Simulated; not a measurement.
How long does CCSD(T) take for InSnH4O2Cl?

InSnH4O2Cl has 9 atoms, and is taken here as neutral and with spin multiplicity 1. A run at the CCSD(T)/def2-SVP level (118 basis functions) finished in 17 s, on 2 threads of an Intel Xeon 6975P-C (Granite Rapids). Every run below took under a minute.

Neighbour distances include: In–Sn 3.37 Å, In–Cl 2.36 Å, Sn–O 2.21 Å, In–O 2.15 Å. Single points, run with an electronic-structure code. Settings: core potential. Each one ran with 2 threads of an Intel Xeon 6975P-C (Granite Rapids).

Method   Basis                       Energy (hartree)  Correlation energy (hartree)  Wall time  Notes
MP2      def2-TZVPP (260 functions)  −1015.62015       −1.28729                      7.8 s      15 frozen orbitals
CCSD(T)  def2-SVP (118 functions)    −1014.73785       −0.76723                      17 s       15 frozen orbitals

No ratio is drawn from the two times, since the runs differ in settings.

Another geometry was used too. Neighbour distances include: In–Sn 3.44 Å, In–Cl 2.26 Å, Sn–O 2.29 Å, In–O 2.19 Å. Single point, run with an electronic-structure code. Settings: def2-SVP (118 functions); no search from other starts; core potential. r²SCAN-D4 took 1.8 s on 2 threads of an Intel Xeon 6975P-C (Granite Rapids). Result: energy −1017.38411 hartree, HOMO–LUMO gap 3.89 eV.

The CCSD(T)/def2-SVP run was launched with:
    dft run input.yaml --threads 2 --pin off --max-ram 4350MiB --events-out events.jsonl --progress --plain --runs-dir runs

Each time is the wall time of a single run on a shared host, where other jobs can slow it. The times of the program are those of a development build of December 2026. Unless noted, its times include a search for a lower state from other starts. Results belong to these settings; their convergence is not shown here.
